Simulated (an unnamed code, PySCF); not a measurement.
# How long does CCSD(T) take for C2H6BFO?

C2H6BFO (SMILES COCBF) has 11 atoms, and is taken here as neutral and with spin multiplicity 1. A run at the CCSD(T)/def2-TZVPP level (239 basis functions) finished in 2.2 min in the unnamed code, on 4 threads of an Arm Neoverse V1.

Neighbour distances include: C–O 1.40 to 1.41 Å, B–F 1.33 Å, B–C 1.57 Å, C–H 1.09 to 1.10 Å. Single points, run with the unnamed code. Each one ran with 4 threads of an Arm Neoverse V1.

| Method | Basis | Energy (hartree) | Correlation energy (hartree) | HOMO–LUMO gap (eV) | Dipole (D) | Wall time | Notes |
| --- | --- | --- | --- | --- | --- | --- | --- |
| PBE-D4 | def2-TZVPP (239 functions) | −279.55506 | – | 3.96 | 0.94 | 1.9 s | also forces |
| r²SCAN-D4 | def2-TZVPP (239 functions) | −279.73471 | – | 4.66 | 0.98 | 3.9 s | also forces |
| B3LYP-D4 | def2-TZVPP (239 functions) | −279.90347 | – | 6.09 | 1.02 | 3.2 s | also forces |
| PBE0-D4 | def2-TZVPP (239 functions) | −279.57439 | – | 6.57 | – | 2.2 s |  |
| ωB97X-V | def2-TZVPP (239 functions) | −279.79442 | – | 11.27 | – | 6.0 s |  |
| B2PLYP | def2-TZVPP (239 functions) | −279.67856 | – | – | – | 4.1 s | 5 frozen orbitals |
| MP2 | def2-QZVPP (465 functions) | −279.37581 | −1.00051 | – | – | 19 s | 5 frozen orbitals |
| CCSD(T) | def2-TZVPP (239 functions) | −279.35996 | −0.99761 | – | – | 2.2 min | 5 frozen orbitals |

With matching settings and hardware, r²SCAN-D4/def2-TZVPP took about 2.0 times as long as PBE-D4/def2-TZVPP, and B3LYP-D4/def2-TZVPP about 1.6 times. No ratio to PBE-D4/def2-TZVPP is drawn for the other higher levels, since the runs differ in settings.

Another geometry was used too. Neighbour distances include: C–O 1.39 Å, B–F 1.32 Å, B–C 1.57 Å, C–H 1.10 to 1.12 Å. NMR calculations, computed with PySCF 2.14.0 (with in-house routines). Settings: pcSseg-2 (264 functions); density fitting. Each one ran with 1 thread of an Arm Neoverse V1.

| Method | Mean C shielding (ppm) | Mean H shielding (ppm) | HOMO–LUMO gap (eV) |
| --- | --- | --- | --- |
| PBE | 108.3 | 27.37 | 4.36 |
| B3LYP | 110.1 | 27.72 | 6.49 |

The CCSD(T)/def2-TZVPP run was launched with `dft run in.yaml --threads 4 --pin off --events-out ev --progress --plain --max-ram 10444MiB`.

Each time is the wall time of a single run on a host shared with other jobs, which makes it rough. The unnamed code was a development build of December 2026, and later builds may differ in speed. Unless noted, its times include a search for a lower state from other starts. Results belong to these settings; their convergence is not shown here.
